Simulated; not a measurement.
What r²SCAN and HSE06 cost for InGa35N35

The system is a supercell of composition InGa35N35 with a charge of +3 per cell. A run at the HSE06 level (71 atoms, 1×1×1 shifted k mesh) finished in 16 s, on one NVIDIA H100 GPU and 4 threads of an AMD EPYC 7R13 (Zen 3). Every run below took under a minute.

Cell: 71 atoms, edges of 9.656, 9.656 and 10.487 Å, angles of 90°, 90° and 120°, 11.93 Å³ per atom. Single points with forces, computed with an electronic-structure code. Settings: a 1×1×1 shifted k mesh; no spin polarisation. Each one ran with one NVIDIA H100 GPU and 4 threads of an AMD EPYC 7R13 (Zen 3).

Method  Basis                         Gap (eV)  Largest force (eV/Å)  Wall time
r²SCAN  PAW (an earlier set), 500 eV  1.43      0.214                 3.9 s
HSE06   PAW (an earlier set), 420 eV  2.12      0.490                 16 s

No ratio is drawn from the two times, since the runs differ in settings.

Each time is the wall time of a single run on a host shared with other jobs, which makes it rough. Other jobs may have used the GPU too. The program was a development build of December 2026, and later builds may differ in speed. Gaps lie between the cell's highest filled and lowest empty level on the k mesh. The 1×1×1 mesh is coarse, and a denser one would cost more. The results hold for the settings shown, and need not be converged.
